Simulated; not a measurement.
# The cost of calculations on C6H6S2

C6H6S2 (SMILES C=CC1=CSSC=C1) has 14 atoms, and is taken here as neutral and with spin multiplicity 1. A run at the r²SCAN-D4/def2-SVP level (150 basis functions) finished in 2.2 s, on 4 threads of an Arm Neoverse V1. Every run below took under ten seconds.

Neighbour distances: S–S 2.07 Å, C–S 1.75 to 1.77 Å, C–C 1.33 to 1.46 Å, C–H 1.08 Å. Single points, run with an electronic-structure code. Each one ran with 4 threads of an Arm Neoverse V1.

| Method | Basis | Energy (hartree) | Wall time | Notes |
| --- | --- | --- | --- | --- |
| r²SCAN-D4 | def2-SVP (150 functions) | −1027.96385 | 2.2 s | no search from other starts |
| HF | STO-3G (54 functions) | −1014.18507 | 0.24 s |  |

No ratio is drawn from the two times, since the runs differ in settings.

The r²SCAN-D4/def2-SVP run was launched with `dft run input.yaml --threads 4 --pin off --max-ram 7830MiB --events-out events.jsonl --progress --plain --runs-dir runs`.

Each time is the wall time of a single run on a shared host, where other jobs can slow it. The program was a development build of December 2026, and later builds may differ in speed. Unless noted, its times include a search for a lower state from other starts. The results hold for the settings shown, and need not be converged.
